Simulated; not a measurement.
Mo31BiHS64: results and run times by method

The system is a supercell of composition Mo31BiHS64 with a charge of +1 per cell. A run at the HSE06 level (97 atoms, 1×1×1 shifted k mesh) needed 3.5 min, on one NVIDIA H100 GPU and 4 threads of an AMD EPYC 7R13 (Zen 3), building on an earlier run. Every run below took under five minutes.

Cell: 97 atoms, edges of 12.489, 12.489 and 12.083 Å, angles of 90°, 90° and 120°, 16.83 Å³ per atom. Single points with forces, run with an electronic-structure code. Settings: spin-polarised; total moment held. Each run used one NVIDIA H100 GPU and 4 threads of an AMD EPYC 7R13 (Zen 3).

Method  Basis                         k mesh         Gap (eV)  Largest force (eV/Å)  Net moment (μB)  Wall time  Notes
PBE     PAW (an earlier set), 420 eV  2×2×2 shifted  0.05      0.123                 1.00             46 s       started from an earlier run; also populations, field gradients and analysis of states
r²SCAN  PAW (an earlier set), 500 eV  1×1×1 shifted  0.25      0.379                 1.00             12 s
HSE06   PAW (an earlier set), 420 eV  1×1×1 shifted  –         0.647                 –                3.5 min    started from an earlier run; also populations, field gradients and analysis of states

No ratio to PBE is drawn for r²SCAN or HSE06, since the runs differ in settings. At one k point in this cell, the results of HSE06 may be off.

Times are wall-clock times, each measured once on a host shared with other jobs, which makes it rough. Other jobs may have used the GPU too. The program was a development build of December 2026, and later builds may differ in speed. With spin, its times can include a search for a lower state. Gaps lie between the cell's highest filled and lowest empty level on the k mesh. Results belong to these settings; their convergence is not shown here.
